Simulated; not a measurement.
# What PBE and CCSD(T) cost for C5H10O

C5H10O has 16 atoms, and is taken here with a charge of +1 and with spin multiplicity 2. A run at the CCSD(T)/def2-TZVPP level (326 basis functions) needed 32 s, on one NVIDIA H100 GPU and 2 threads of an AMD EPYC 7R13 (Zen 3).

Neighbour distances: C–O 1.20 Å, C–C 1.51 to 1.53 Å, C–H 1.09 to 1.12 Å. Single points, computed with an electronic-structure code. Settings: unrestricted. Each one ran with one NVIDIA H100 GPU and 2 threads of an AMD EPYC 7R13 (Zen 3).

| Method | Basis | Energy (hartree) | Correlation energy (hartree) | Wall time | Notes |
| --- | --- | --- | --- | --- | --- |
| PBE-D4 | def2-TZVPP (326 functions) | −271.19242 | – | 11 s |  |
| r²SCAN-D4 | def2-TZVPP (326 functions) | −271.37874 | – | 9.0 s |  |
| B3LYP-D4 | def2-TZVPP (326 functions) | −271.55433 | – | 11 s |  |
| PBE0-D4 | def2-TZVPP (326 functions) | −271.21438 | – | 11 s |  |
| ωB97M-V | def2-TZVPP (326 functions) | −271.39402 | – | 12 s |  |
| B2PLYP | def2-TZVPP (326 functions) | −271.28767 | – | 11 s | 6 frozen orbitals |
| MP2 | def2-QZVPP (642 functions) | −270.92679 | −1.09739 | 13 s | 6 frozen orbitals |
| CCSD(T) | def2-TZVPP (326 functions) | −270.96081 | −1.14405 | 32 s | 6 frozen orbitals |

No ratio to PBE-D4/def2-TZVPP is drawn for the higher levels, because of different settings or searches for a lower state. A busy host probably lengthened these runs.

The CCSD(T)/def2-TZVPP run was launched with `dft run in.yaml --threads 2 --pin off --events-out ev --progress --plain --max-ram 32768MiB --backend cuda --devices 0, --max-vram 18GiB`.

Times are wall-clock times, each measured once on a shared host, where other jobs can slow it. Other jobs may have used the GPU too. The times of the program are those of a development build of December 2026. Unless noted, its times include a search for a lower state from other starts. Results belong to these settings; their convergence is not shown here.
